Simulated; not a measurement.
What r²SCAN and CCSD(T) cost for C3H6Te

C3H6Te (SMILES CC(C)=[Te]) has 10 atoms, and is taken here as neutral and with spin multiplicity 1. A run at the CCSD(T)/def2-SVP level (98 basis functions) finished in 6.6 s, on 2 threads of an Intel Xeon Platinum 8375C (Ice Lake). Every run below took under ten seconds.

Neighbour distances: C–Te 1.99 Å, C–C 1.49 Å, C–H 1.10 to 1.11 Å. Single points, computed with an electronic-structure code. Settings: core potential. Hardware for each run: 2 threads of an Intel Xeon Platinum 8375C (Ice Lake).

Method   Basis                       Energy (hartree)  Correlation energy (hartree)  Wall time  Notes
MP2      def2-TZVPP (227 functions)  −385.08638        −0.98198                      6.6 s      7 frozen orbitals
CCSD(T)  def2-SVP (98 functions)     −384.57739        −0.61423                      6.6 s      7 frozen orbitals

No cost ratio is given, since the runs differ in settings.

Another geometry was used too. Neighbour distances: C–Te 1.99 Å, C–C 1.49 Å, C–H 1.09 Å. Single point, computed with an electronic-structure code. Settings: def2-SVP (98 functions); no search from other starts; core potential. r²SCAN-D4 took 0.91 s on 2 threads of an Intel Xeon Platinum 8375C (Ice Lake). Result: energy −385.84998 hartree.

The CCSD(T)/def2-SVP run was launched with:
    dft run input.yaml --threads 2 --pin off --max-ram 4350MiB --events-out events.jsonl --progress --plain --runs-dir runs

Each time is the wall time of a single run on a host shared with other jobs, which makes it rough. The times of the program are those of a development build of December 2026. Unless noted, its times include a search for a lower state from other starts. Results belong to these settings; their convergence is not shown here.
